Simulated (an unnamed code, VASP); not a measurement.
# Timings for Al9Si10P9: PBEsol and HSE06

The system is an interface cell of composition Al9Si10P9. A run at the HSE06 level (28 atoms, 4×3×1 k mesh) needed 68 min in VASP, with 1 MPI rank on an Intel Xeon (Emerald Rapids).

Cell: 28 atoms, edges of 3.842, 5.433 and 27.130 Å, angles of 90°. Single points with forces and stress, computed with VASP 6.6.1. Settings: plane waves to 400 eV with PAW (Al, P, Si); no spin polarisation. Hardware for each run: 1 MPI rank on an Intel Xeon (Emerald Rapids).
- PBEsol (6×4×1 mesh): 4.8 min; gap 0.58 eV, largest force 0.012 eV/Å
- HSE06 (4×3×1 mesh; PRECFOCK = Fast): 68 min; gap 1.32 eV, largest force 0.044 eV/Å

No ratio is drawn from the two times, since the runs differ in settings. The time of HSE06 includes a first step with PBE, which took 3.3 min.

The cell is the same as above. Single point with forces, populations, fields on a grid and analysis of states, run with the unnamed code. Settings: plane waves to 420 eV with PAW; a 4×3×1 k mesh; no spin polarisation. HSE06 result: gap 1.30 eV, largest force 0.032 eV/Å.

Each step of the HSE06 (VASP) run was launched with `mpirun -np 1 vasp_std > vasp.out`.

Each time is the wall time of a single run on a shared host, where other jobs can slow it. Gaps lie between the cell's highest filled and lowest empty level on the k mesh. Results belong to these settings; their convergence is not shown here.
